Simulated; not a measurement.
# How long does B3LYP take for La8CoAl7O24?

The system is a supercell of composition La8CoAl7O24. A run at the B3LYP level (40 atoms, 1×1×1 shifted k mesh) took 64 s, on 8 threads of an Arm Neoverse V1, building on an earlier run. Every run below took under five minutes.

Cell: 40 atoms, edges of 5.395, 10.789 and 10.789 Å, angles of 60.2°, 11.16 Å³ per atom. Single points with forces, run with an electronic-structure code. Settings: plane waves to 420 eV with PAW (an earlier set); a 1×1×1 shifted k mesh; no spin polarisation. Hardware for each run: 8 threads of an Arm Neoverse V1.
- PBE: 2.8 s; gap 1.79 eV, largest force 0.330 eV/Å
- B3LYP (started from an earlier run): 64 s; gap 5.08 eV, largest force 0.356 eV/Å

No cost ratio is given, since the runs differ in settings. From PBE to B3LYP the gap goes from 1.79 to 5.08 eV.

The B3LYP run was launched with `dft run input.yaml --threads 8 --pin off --max-ram 18841MiB --backend cpu --events-out ev --progress --plain --runs-dir out`.

Times are wall-clock times, each measured once on a host shared with other jobs, which makes it rough. The program was a development build of December 2026, and later builds may differ in speed. Gaps lie between the cell's highest filled and lowest empty level on the k mesh. The 1×1×1 mesh is coarse, and a denser one would cost more. The results hold for the settings shown, and need not be converged.
